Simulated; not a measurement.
Timings for C4H10AlNSi: r²SCAN, CCSD(T) and more

C4H10AlNSi (SMILES [CH3][AlH][N]1C=C[SiH2]C1) has 17 atoms, and is taken here as neutral and with spin multiplicity 1. A run at the CCSD(T)/def2-SVP level (156 basis functions) took 11 s, on 4 threads of an Intel Xeon 6975P-C (Granite Rapids). Every run below took under a minute.

Neighbour distances include: Si–C 1.84 to 1.92 Å, Al–N 1.82 Å, Al–C 1.95 Å, C–N 1.39 to 1.49 Å. Single points, run with an electronic-structure code. Each one ran with 4 threads of an Intel Xeon 6975P-C (Granite Rapids).

Method   Basis                       Energy (hartree)  Correlation energy (hartree)  Wall time  Notes
MP2      def2-TZVPP (379 functions)  −743.77813        −1.07302                      7.5 s      15 frozen orbitals
CCSD(T)  def2-SVP (156 functions)    −743.26416        −0.97948                      11 s       15 frozen orbitals

No ratio is drawn from the two times, since the runs differ in settings.

Another geometry was used too. Neighbour distances include: Si–C 1.85 to 1.92 Å, Al–N 1.81 Å, Al–C 1.98 Å, C–N 1.37 to 1.48 Å. Single point, computed with an electronic-structure code. Settings: def2-SVP (156 functions); no search from other starts. r²SCAN-D4 took 1.3 s on 4 threads of an Intel Xeon 6975P-C (Granite Rapids). Result: energy −744.62430 hartree.

The CCSD(T)/def2-SVP run was launched with:
    dft run input.yaml --threads 4 --pin off --max-ram 7830MiB --events-out events.jsonl --progress --plain --runs-dir runs

Each time is the wall time of a single run on a shared host, where other jobs can slow it. The program was a development build of December 2026, and later builds may differ in speed. Unless noted, its times include a search for a lower state from other starts. Results belong to these settings; their convergence is not shown here.
